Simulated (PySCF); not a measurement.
# ZnSiCl4 at 2 levels of theory: results, times and hardware

ZnSiCl4 has 6 atoms, and is taken here with a charge of +2 and with spin multiplicity 1. An NMR calculation at the PBE0/pcSseg-1 level (165 basis functions) needed 15 s in PySCF, on 1 thread of an Arm Neoverse V1. Every run below took under a minute.

Neighbour distances: Zn–Cl 2.07 Å, Si–Cl 1.96 Å. No bond of normal length joins ZnCl and SiCl3, which come within 91.49 Å. NMR calculation, run with PySCF 2.14.0 (with in-house routines). Settings: pcSseg-1 (165 functions); density fitting. PBE0 took 15 s on 1 thread of an Arm Neoverse V1. Result: HOMO–LUMO gap 3.88 eV.

The geometry is the same as above. Single point, computed with PySCF 2.14.0 (with in-house routines). Settings: def2-TZVP (233 functions); density fitting. ωB97X-D3(BJ) took 17 s on 1 thread of an Arm Neoverse V1. Result: energy −3909.25776 hartree, HOMO–LUMO gap 8.34 eV.

Times are wall-clock times, each measured once on a shared host, where other jobs can slow it. The results hold for the settings shown, and need not be converged.
